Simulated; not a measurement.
# The cost of calculations on MgSiH2O

MgSiH2O has 5 atoms, and is taken here as neutral and with spin multiplicity 1. A run at the CCSD(T)/def2-TZVPP level (133 basis functions) needed 24 s, on 2 threads of an Intel Xeon Platinum 8488C (Sapphire Rapids). Every run below took under a minute.

Neighbour distances: Mg–Si 2.53 Å, Si–O 2.13 Å, O–H 0.96 Å. Single points, run with an electronic-structure code. Settings: def2-TZVPP (133 functions). Hardware for each run: 2 threads of an Intel Xeon Platinum 8488C (Sapphire Rapids).

| Method | Energy (hartree) | Correlation energy (hartree) | HOMO–LUMO gap (eV) | Wall time | Notes |
| --- | --- | --- | --- | --- | --- |
| PBE-D4 | −565.58551 | – | – | 1.4 s |  |
| r²SCAN-D4 | −565.82869 | – | – | 2.6 s |  |
| B3LYP-D4 | −565.97654 | – | – | 1.7 s |  |
| PBE0-D4 | −565.62069 | – | 1.45 | 1.4 s |  |
| ωB97M-V | −565.86818 | – | – | 9.0 s |  |
| CCSD(T) | −565.09304 | −0.60988 | – | 24 s | 7 frozen orbitals |

With matching settings and hardware, r²SCAN-D4 took about 1.8 times as long as PBE-D4, ωB97M-V about 6.2 times and CCSD(T) about 17 times.

The CCSD(T) run was launched with `dft run in.yaml --threads 2 --pin off --events-out ev --progress --plain --max-ram 4352MiB`.

Each time is the wall time of a single run on a host shared with other jobs, which makes it rough. The times of the program are those of a development build of December 2026. Unless noted, its times include a search for a lower state from other starts. Results belong to these settings; their convergence is not shown here.
